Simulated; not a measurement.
# The cost of calculations on SiPNH

SiPNH has 4 atoms, and is taken here as neutral and with spin multiplicity 4, which need not be its ground state. A run at the CCSDT(Q)/cc-pVDZ level (55 basis functions) needed 2.4 min, on 1 thread of an Arm Neoverse V1. Every run below took under five minutes.

Neighbour distances: P–N 1.64 Å, Si–N 1.58 Å, P–H 1.43 Å. Single points, computed with an electronic-structure code. Settings: cc-pVDZ (55 functions); unrestricted. Hardware for each run: 1 thread of an Arm Neoverse V1.

| Method | Energy (hartree) | Correlation energy (hartree) | Wall time | Notes |
| --- | --- | --- | --- | --- |
| PBE | −685.66012 | – | 9.5 s |  |
| r²SCAN | −685.94512 | – | 19 s |  |
| HF | −684.57117 | – | 3.8 s |  |
| B3LYP | −686.06186 | – | 3.1 s |  |
| PBE0 | −685.71101 | – | 4.3 s |  |
| ωB97M-V | −685.96430 | – | 19 s |  |
| B2PLYP | −685.71263 | – | 7.0 s | 11 frozen orbitals |
| RPA@PBE | −685.07477 | −0.55551 | 16 s | 11 frozen orbitals |
| CCSD(T) | −684.91935 | −0.34817 | 27 s | 11 frozen orbitals |
| CCSDT(Q) | −684.92317 | −0.35199 | 2.4 min | 11 frozen orbitals |

No ratio to PBE is drawn for the higher levels, because of searches for a lower state. CCSDT(Q) lies 3.82 millihartree below CCSD(T). The T1 diagnostic reaches 0.054, so coupled cluster is less dependable here than usual.

The CCSDT(Q) run was launched with `dft run in.yaml --threads 1 --pin off --events-out ev --progress --plain --max-ram 2393MiB`.

Times are wall-clock times, each measured once on a host shared with other jobs, which makes it rough. The program was a development build of December 2026, and later builds may differ in speed. Unless noted, its times include a search for a lower state from other starts. Results belong to these settings; their convergence is not shown here.
